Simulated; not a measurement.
# How long does MP2 take for AlBF3?

AlBF3 (SMILES [F][Al][B](F)F) has 5 atoms, and is taken here as neutral and with spin multiplicity 2. A geometry optimisation at the MP2/cc-pV(T+d)Z level (159 basis functions) finished in 1.7 min, on 4 threads of an Intel Xeon 6975P-C (Granite Rapids). Every run below took under ten minutes.

Neighbour distances at the start: Al–F 1.67 Å, Al–B 2.08 Å, B–F 1.32 to 1.35 Å. Geometry optimisations, run with an electronic-structure code. Settings: cc-pV(T+d)Z (159 functions); unrestricted.

| Method | Energy (hartree) | Correlation energy (hartree) | Dipole (D) | Wall time | Hardware | Notes |
| --- | --- | --- | --- | --- | --- | --- |
| PBE | −566.63078 | – | 1.26 | 43 s | 4 threads, Intel Xeon at 2.7 GHz |  |
| r²SCAN | −566.92646 | – | 1.26 | 50 s | 4 threads, Intel Xeon Platinum 8488C (Sapphire Rapids) |  |
| HF | −565.21921 | – | 1.53 | 62 s | 4 threads, Intel Xeon at 2.7 GHz |  |
| B3LYP | −567.11411 | – | 1.42 | 57 s | 4 threads, Intel Xeon Platinum 8488C (Sapphire Rapids) |  |
| PBE0 | −566.65380 | – | 1.33 | 31 s | 4 threads, Intel Xeon Platinum 8488C (Sapphire Rapids) |  |
| B2PLYP | −566.79914 | – | – | 5.9 min | 4 threads, Arm Neoverse N1 | 9 frozen orbitals |
| MP2 | −566.10943 | −0.89124 | – | 1.7 min | 4 threads, Intel Xeon 6975P-C (Granite Rapids) | 9 frozen orbitals |

No ratio to PBE is drawn for the higher levels, since the runs differ in hardware.

The MP2 run was launched with `dft run input.yaml --threads 4 --pin off --max-ram 8192MiB --backend cpu --events-out ev --progress --plain --runs-dir out`.

Each time is the wall time of a single run on a host shared with other jobs, which makes it rough. The program was a development build of December 2026, and later builds may differ in speed. Unless noted, its times include a search for a lower state from other starts. Results belong to these settings; their convergence is not shown here.
